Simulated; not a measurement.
# Pb21Sn11Te32: results and run times by method

The system is a periodic cell of composition Pb21Sn11Te32. A run at the r²SCAN level (64 atoms, 1×1×1 shifted k mesh) needed 22 s, on one NVIDIA H100 GPU and 4 threads of an AMD EPYC 7R13 (Zen 3). Every run below took under a minute.

Cell: 64 atoms, space group P1, edges of 12.774 Å, angles of 90°, 32.57 Å³ per atom. Single points with forces, populations and analysis of states, computed with an electronic-structure code. Settings: a 1×1×1 shifted k mesh; no spin polarisation; symmetry off. Each run used one NVIDIA H100 GPU and 4 threads of an AMD EPYC 7R13 (Zen 3).

| Method | Basis | Gap (eV) | Largest force (eV/Å) | Wall time | Notes |
| --- | --- | --- | --- | --- | --- |
| PBE | PAW, 420 eV | 1.09 | 0.836 | 19 s | also fields on a grid |
| r²SCAN | PAW, 500 eV | 1.29 | 0.872 | 22 s |  |

No ratio is drawn from the two times, since the runs differ in settings. The forces show that the atoms are well away from equilibrium.

The r²SCAN run was launched with `dft run in.yaml --threads 4 --pin off --max-ram 42750MiB --runs-dir r --events-out ev --progress --plain --backend cuda --devices 0, --max-vram 37GiB`.

Times are wall-clock times, each measured once on a host shared with other jobs, which makes it rough. Other jobs may have used the GPU too. The times of the program are those of a development build of December 2026. Gaps are read on the k mesh, which can miss the band edges. The results hold for the settings shown, and need not be converged.
